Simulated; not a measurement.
# What PBE and r²SCAN cost for Li3Ni2SbO6

The system is a crystal of composition Li3Ni2SbO6. A run at the r²SCAN level (12 atoms, 5×5×5 k mesh) finished in 12 s, on 4 threads of an Intel Xeon Platinum 8375C (Ice Lake). Every run below took under a minute.

Cell: 12 atoms, space group C2/m, edges of 5.179, 5.179 and 5.158 Å, angles of 99.7°, 99.7° and 119.9°, 9.40 Å³ per atom. Single points with forces and stress, computed with an electronic-structure code.

| Method | Basis | k mesh | Gap (eV) | Pressure (GPa) | Largest force (eV/Å) | Net moment (μB) | Wall time | Hardware | Notes |
| --- | --- | --- | --- | --- | --- | --- | --- | --- | --- |
| PBE | PAW, 420 eV | 6×6×6 | 1.38 | 5.7 | 0.839 | 4.00 | 21 s | 4 threads, Arm Neoverse V2 | spin-polarised |
| r²SCAN | PAW (an earlier set), 500 eV | 5×5×5 | none | −1.3 | 0.472 | – | 12 s | 4 threads, Intel Xeon Platinum 8375C (Ice Lake) | no spin polarisation |

No ratio is drawn from the two times, since the runs differ in hardware and settings.

The r²SCAN run was launched with `dft run input.yaml --threads 4 --pin off --max-ram 10240MiB --backend cpu --events-out ev --progress --plain --runs-dir out`.

Each time is the wall time of a single run on a host shared with other jobs, which makes it rough. The program was a development build of December 2026, and later builds may differ in speed. With spin, its times can include a search for a lower state. Gaps are read on the k mesh, which can miss the band edges. Results belong to these settings; their convergence is not shown here.
